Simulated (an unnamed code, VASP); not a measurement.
# How long does r²SCAN take for Li2MoO3?

The system is a crystal of composition Li2MoO3. A relaxation of cell and atoms at the r²SCAN+rVV10 level (6 atoms, 8×8×8 k mesh) took 4.4 h in VASP, with 1 MPI rank on an Intel Xeon.

Starting cell: 6 atoms, space group Immm, edges of 5.312, 5.312 and 2.784 Å, angles of 105.2°, 105.2° and 43.3°, 8.62 Å³ per atom. Relaxation of cell and atoms, computed with VASP 6.6.1. Settings: plane waves to 830 eV with PAW (Li_sv, Mo_sv, O); an 8×8×8 k mesh; no spin polarisation. r²SCAN+rVV10 took 4.4 h with 1 MPI rank on an Intel Xeon. Result: relaxed volume 8.63 Å³/atom, no gap.

The time of r²SCAN+rVV10 includes a first relaxation with PBE, which took 31 min.

Starting cell: 6 atoms, space group Immm, edges of 5.815 Å, angles of 150.4°, 146.5° and 45.3°, 8.90 Å³ per atom. Relaxation of cell and atoms, run with the unnamed code. Settings: plane waves to 420 eV with PAW; a 10×10×10 k mesh; no spin polarisation; PBEsol. Result: relaxed volume 10.68 Å³/atom, no gap.

Each step of the r²SCAN+rVV10 run was launched with `mpirun -np 1 vasp_std > vasp.out`.

Each time is the wall time of a single run on a host shared with other jobs, which makes it rough. The results hold for the settings shown, and need not be converged.
